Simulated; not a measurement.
# BaYF5: results and run times by method

The system is a crystal of composition BaYF5. A run at the HSE06 level (7 atoms, 4×4×2 k mesh) took 37 s, on 4 threads of an Arm Neoverse V1. Every run below took under a minute.

Cell: 7 atoms, space group P4/mmm, edges of 3.859, 3.859 and 6.628 Å, angles of 90°, 14.10 Å³ per atom. Single points with forces, stress and bands on a path, run with an electronic-structure code. Settings: no spin polarisation. Each one ran with 4 threads of an Arm Neoverse V1.

| Method | Basis | k mesh | Gap (eV) | Pressure (GPa) | Largest force (eV/Å) | Wall time | Notes |
| --- | --- | --- | --- | --- | --- | --- | --- |
| PBE | PAW, 420 eV | 6×6×4 | 6.70 | 3.0 | 0.042 | 4.1 s |  |
| r²SCAN | PAW, 500 eV | 6×6×4 | 7.38 | 0.0 | 0.000 | 5.6 s |  |
| HSE06 | PAW, 420 eV | 4×4×2 | 8.76 | 0.6 | 0.076 | 37 s | also fields on a grid |
| PBE0 | PAW, 420 eV | 4×4×2 | 9.53 | 0.4 | 0.072 | 38 s |  |

No ratio to PBE is drawn for r²SCAN, HSE06 or PBE0, since the runs differ in settings.

Starting cell: 7 atoms, space group P4/mmm, edges of 3.889, 3.889 and 6.754 Å, angles of 90°, 14.59 Å³ per atom. Relaxation of cell and atoms, run with an electronic-structure code. Further output: fields on a grid. Settings: plane waves to 500 eV with PAW; a 6×6×4 k mesh; no spin polarisation. r²SCAN took 32 s on 4 threads of an Arm Neoverse V1. Result: relaxed volume 14.10 Å³/atom, gap 7.38 eV.

The HSE06 run was launched with `dft run input.yaml --threads 4 --pin off --max-ram 5529MiB --backend cpu --events-out ev --progress --plain --runs-dir out`.

Each time is the wall time of a single run on a host shared with other jobs, which makes it rough. The times of the program are those of a development build of December 2026. Gaps are read on the k mesh, which can miss the band edges. The results hold for the settings shown, and need not be converged.
